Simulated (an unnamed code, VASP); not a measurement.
TiZn2O4 at 2 levels of theory: results, times and hardware

The system is a periodic cell of composition TiZn2O4. A run at the r²SCAN level (28 atoms, 4×4×3 k mesh) needed 3.0 min in the unnamed code, on 1 thread of an Arm Neoverse V2.

Cell: 28 atoms, space group P4_322, edges of 6.085, 6.085 and 8.470 Å, angles of 90°, 11.20 Å³ per atom. Single points with forces, stress, populations and field gradients, computed with the unnamed code. Settings: a 4×4×3 k mesh; no spin polarisation. Hardware for each run: 1 thread of an Arm Neoverse V2.

Method  Basis        Gap (eV)  Pressure (GPa)  Largest force (eV/Å)  Wall time  Notes
PBE     PAW, 420 eV  2.37      −1.0            0.104                 1.9 min    also fields on a grid
r²SCAN  PAW, 500 eV  2.77      −6.8            0.197                 3.0 min

No ratio is drawn from the two times, since the runs differ in settings.

The cell is the same as above. Single point with forces, stress and field gradients, run with VASP 6.6.1. Settings: plane waves to 580 eV with PAW (O, Ti_sv, Zn); a 4×4×3 k mesh; no spin polarisation; r²SCAN on one NVIDIA H100 GPU and 4 MPI ranks on an AMD EPYC 7R13 (Zen 3). Result: gap 2.78 eV, pressure −6.0 GPa, largest force 0.144 eV/Å.

The r²SCAN (unnamed code) run was launched with:
    dft run input.yaml --threads 1 --pin off --max-ram 2560MiB --backend cpu --events-out ev --progress --plain --runs-dir out

Times are wall-clock times, each measured once on a host shared with other jobs, which makes it rough. The times of the unnamed code are those of a development build of December 2026. Gaps are read on the k mesh, which can miss the band edges. Results belong to these settings; their convergence is not shown here.
